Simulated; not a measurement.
# What PBE and CCSD(T) cost for C3H6K

C3H6K (SMILES C1CC1.[K+]) has 10 atoms, and is taken here with a charge of +1 and with spin multiplicity 1. A run at the CCSD(T)/def2-TZVPPD level (249 basis functions) needed 67 s, on 4 threads of an Intel Xeon Platinum 8488C (Sapphire Rapids).

Neighbour distances: C–C 1.49 to 1.52 Å, C–H 1.08 Å. No bond of normal length joins K and C3H6, which come within 3.59 Å. Single points, run with an electronic-structure code. Each one ran with 4 threads of an Intel Xeon Platinum 8488C (Sapphire Rapids).

| Method | Basis | Energy (hartree) | Correlation energy (hartree) | HOMO–LUMO gap (eV) | Wall time | Notes |
| --- | --- | --- | --- | --- | --- | --- |
| BLYP-D4 | def2-TZVPPD (249 functions) | −717.64094 | – | – | 2.1 s |  |
| PBE-D4 | def2-TZVPPD (249 functions) | −717.31808 | – | – | 1.6 s |  |
| B97M-V | def2-TZVPPD (249 functions) | −717.55161 | – | – | 7.5 s |  |
| r²SCAN-D4 | def2-TZVPPD (249 functions) | −717.59051 | – | – | 2.9 s |  |
| HF | STO-3G (34 functions) | −708.68486 | – | – | 0.10 s |  |
| HSE06-D4 | def2-TZVPPD (249 functions) | −717.37289 | – | – | 2.4 s |  |
| PBE0-D4 | def2-TZVPPD (249 functions) | −717.38924 | – | 6.87 | 2.4 s |  |
| ωB97M-V | def2-TZVPPD (249 functions) | −717.60500 | – | – | 7.5 s |  |
| B2PLYP | def2-TZVPPD (249 functions) | −717.43525 | – | – | 5.5 s | 8 frozen orbitals |
| MP2 | def2-QZVPPD (457 functions) | −716.88597 | −0.74894 | – | 18 s | 8 frozen orbitals |
| CCSD(T) | def2-TZVPPD (249 functions) | −716.85676 | −0.73629 | – | 67 s | 8 frozen orbitals |

With matching settings and hardware, ωB97M-V/def2-TZVPPD took about 4.7 times as long as PBE-D4/def2-TZVPPD, B2PLYP/def2-TZVPPD about 3.4 times and CCSD(T)/def2-TZVPPD about 42 times. No ratio to PBE-D4/def2-TZVPPD is drawn for MP2/def2-QZVPPD, since the runs differ in settings.

The CCSD(T)/def2-TZVPPD run was launched with `dft run in.yaml --threads 4 --pin off --events-out ev --progress --plain --max-ram 9574MiB`.

Each time is the wall time of a single run on a shared host, where other jobs can slow it. The times of the program are those of a development build of December 2026. Unless noted, its times include a search for a lower state from other starts. The results hold for the settings shown, and need not be converged.
